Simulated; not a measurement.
The cost of calculations on K2LiAlP2

The system is a crystal of composition K2LiAlP2. A relaxation of cell and atoms at the r²SCAN level (12 atoms, 4×4×4 k mesh) finished in 91 s, on 2 threads of an Intel Xeon Platinum 8259CL (Cascade Lake). Every run below took under five minutes.

Starting cell: 12 atoms, space group Ibam, edges of 8.348 Å, angles of 134.7°, 64.1° and 137.2°, 23.10 Å³ per atom. Relaxation of cell and atoms, computed with an electronic-structure code. Settings: plane waves to 500 eV with PAW; a 4×4×4 k mesh; no spin polarisation. r²SCAN took 91 s on 2 threads of an Intel Xeon Platinum 8259CL (Cascade Lake). Result: relaxed volume 22.86 Å³/atom, gap 2.43 eV.

Starting cell: 12 atoms, space group Ibam, edges of 8.629 Å, angles of 138.2°, 60.5° and 138.4°, 23.45 Å³ per atom. Relaxation of cell and atoms, computed with an electronic-structure code. Further output: fields on a grid. Settings: plane waves to 420 eV with PAW; a 6×6×6 k mesh; no spin polarisation. PBE-D3(BJ) took 73 s on 2 threads of an Intel Xeon Platinum 8488C (Sapphire Rapids). Result: relaxed volume 21.98 Å³/atom, gap 2.03 eV.

The r²SCAN run was launched with:
    dft run input.yaml --threads 2 --pin off --max-ram 5120MiB --backend cpu --events-out ev --progress --plain --runs-dir out

Times are wall-clock times, each measured once on a shared host, where other jobs can slow it. The times of the program are those of a development build of December 2026. Gaps are read on the k mesh, which can miss the band edges. The results hold for the settings shown, and need not be converged.
